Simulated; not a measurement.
# How long does PBE0 take for TiH2O2I2?

TiH2O2I2 has 7 atoms, and is taken here with a charge of −1 and with spin multiplicity 2. A run at the PBE0/def2-SVPD level (166 basis functions) took 9.0 s, on 2 threads of an Intel Xeon 6975P-C (Granite Rapids).

Neighbour distances: Ti–I 2.58 Å, Ti–O 1.74 to 1.75 Å, O–H 0.96 Å. Single point, run with an electronic-structure code. Settings: def2-SVPD (166 functions); unrestricted; no search from other starts; core potential. PBE0 took 9.0 s on 2 threads of an Intel Xeon 6975P-C (Granite Rapids). Result: energy −1596.27964 hartree.

Another geometry was used too. Neighbour distances: Ti–I 2.57 Å, Ti–O 1.75 to 1.76 Å, O–H 0.96 Å. Single point with forces, run with an electronic-structure code. Settings: def2-mTZVPP (163 functions); unrestricted; core potential. ωB97 took 33 s on 4 threads of an Intel Xeon Platinum 8488C (Sapphire Rapids). Result: energy −1596.78201 hartree.

The PBE0/def2-SVPD run was launched with `dft run input.yaml --threads 2 --pin off --max-ram 5220MiB --events-out events.jsonl --progress --plain --runs-dir runs`.

Times are wall-clock times, each measured once on a shared host, where other jobs can slow it. The program was a development build of December 2026, and later builds may differ in speed. Unless noted, its times include a search for a lower state from other starts. The results hold for the settings shown, and need not be converged.
